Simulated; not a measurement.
# How long does r²SCAN take for MgSO2?

MgSO2 has 4 atoms, and is taken here as neutral and with spin multiplicity 1. A run at the r²SCAN-D4/def2-SVP level (64 basis functions) finished in 1.2 s, on 2 threads of an Arm Neoverse V1.

Neighbour distances: Mg–S 2.37 Å, S–O 1.63 Å, Mg–O 1.86 to 2.30 Å, O–O 1.39 Å. Single points, run with an electronic-structure code. Hardware for each run: 2 threads of an Arm Neoverse V1.

| Method | Basis | Energy (hartree) | Wall time | Notes |
| --- | --- | --- | --- | --- |
| r²SCAN-D4 | def2-SVP (64 functions) | −748.16817 | 1.2 s | no search from other starts |
| HF | STO-3G (28 functions) | −737.88188 | 0.10 s |  |

No cost ratio is given, since the runs differ in settings.

The r²SCAN-D4/def2-SVP run was launched with `dft run input.yaml --threads 2 --pin off --max-ram 4350MiB --events-out events.jsonl --progress --plain --runs-dir runs`.

Times are wall-clock times, each measured once on a host shared with other jobs, which makes it rough. The times of the program are those of a development build of December 2026. Unless noted, its times include a search for a lower state from other starts. The results hold for the settings shown, and need not be converged.
